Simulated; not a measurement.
How long does CCSD(T) take for C2H5BrGe?

C2H5BrGe (SMILES C[CH2][Ge][Br]) has 9 atoms, and is taken here as neutral and with spin multiplicity 1. A run at the CCSD(T)/def2-SVP level (117 basis functions) finished in 20 s, on 2 threads of an Arm Neoverse V1.

Neighbour distances: Ge–Br 2.38 Å, Ge–C 2.01 Å, C–C 1.53 Å, C–H 1.10 to 1.11 Å. Single points, computed with an electronic-structure code. Each one ran with 2 threads of an Arm Neoverse V1.

Method   Basis                       Energy (hartree)  Correlation energy (hartree)  HOMO–LUMO gap (eV)  Dipole (D)  Wall time  Notes
PBE0     def2-TZVPD (230 functions)  −4729.78100       –                             4.01                2.44        13 s       also forces
MP2      def2-TZVPP (228 functions)  −4727.34625       −0.85724                      –                   –           8.1 s      20 frozen orbitals
CCSD(T)  def2-SVP (117 functions)    −4726.60357       −0.78075                      –                   –           20 s       20 frozen orbitals

No ratio to PBE0/def2-TZVPD is drawn for MP2/def2-TZVPP or CCSD(T)/def2-SVP, since the runs differ in settings.

Another geometry was used too. Neighbour distances: Ge–Br 2.35 Å, Ge–C 2.05 Å, C–C 1.53 Å, C–H 1.09 to 1.10 Å. Single point, computed with an electronic-structure code. Settings: def2-SVP (117 functions); no search from other starts. r²SCAN-D4 took 2.1 s on 2 threads of an Arm Neoverse V1. Result: energy −4729.71207 hartree.

The CCSD(T)/def2-SVP run was launched with:
    dft run input.yaml --threads 2 --pin off --max-ram 4350MiB --events-out events.jsonl --progress --plain --runs-dir runs

Times are wall-clock times, each measured once on a shared host, where other jobs can slow it. The times of the program are those of a development build of December 2026. Unless noted, its times include a search for a lower state from other starts. Results belong to these settings; their convergence is not shown here.
